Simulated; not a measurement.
# C4H6BNO at 3 levels of theory: results, times and hardware

C4H6BNO (SMILES Bc1cocc1N) has 13 atoms, and is taken here as neutral and with spin multiplicity 1. A run at the CCSD(T)/def2-SVP level (128 basis functions) needed 25 s, on 2 threads of an Intel Xeon at 2.7 GHz. Every run below took under a minute.

Neighbour distances include: C–O 1.34 to 1.39 Å, C–N 1.38 Å, C–C 1.38 to 1.47 Å, B–C 1.52 Å. Single points, computed with an electronic-structure code. Each run used 2 threads of an Intel Xeon at 2.7 GHz.

| Method | Basis | Energy (hartree) | Correlation energy (hartree) | Wall time | Notes |
| --- | --- | --- | --- | --- | --- |
| MP2 | def2-TZVPP (301 functions) | −310.20402 | −1.17131 | 19 s | 7 frozen orbitals |
| CCSD(T) | def2-SVP (128 functions) | −309.71751 | −1.03512 | 25 s | 7 frozen orbitals |

No ratio is drawn from the two times, since the runs differ in settings.

Another geometry was used too. Neighbour distances include: C–O 1.33 to 1.36 Å, C–N 1.38 Å, C–C 1.37 to 1.45 Å, B–C 1.52 Å. Single point, run with an electronic-structure code. Settings: def2-SVP (128 functions); no search from other starts. r²SCAN-D4 took 2.4 s on 2 threads of an Intel Xeon at 2.7 GHz. Result: energy −310.41441 hartree, HOMO–LUMO gap 2.75 eV.

The CCSD(T)/def2-SVP run was launched with `dft run input.yaml --threads 2 --pin off --max-ram 5220MiB --events-out events.jsonl --progress --plain --runs-dir runs`.

Times are wall-clock times, each measured once on a shared host, where other jobs can slow it. The program was a development build of December 2026, and later builds may differ in speed. Unless noted, its times include a search for a lower state from other starts. Results belong to these settings; their convergence is not shown here.
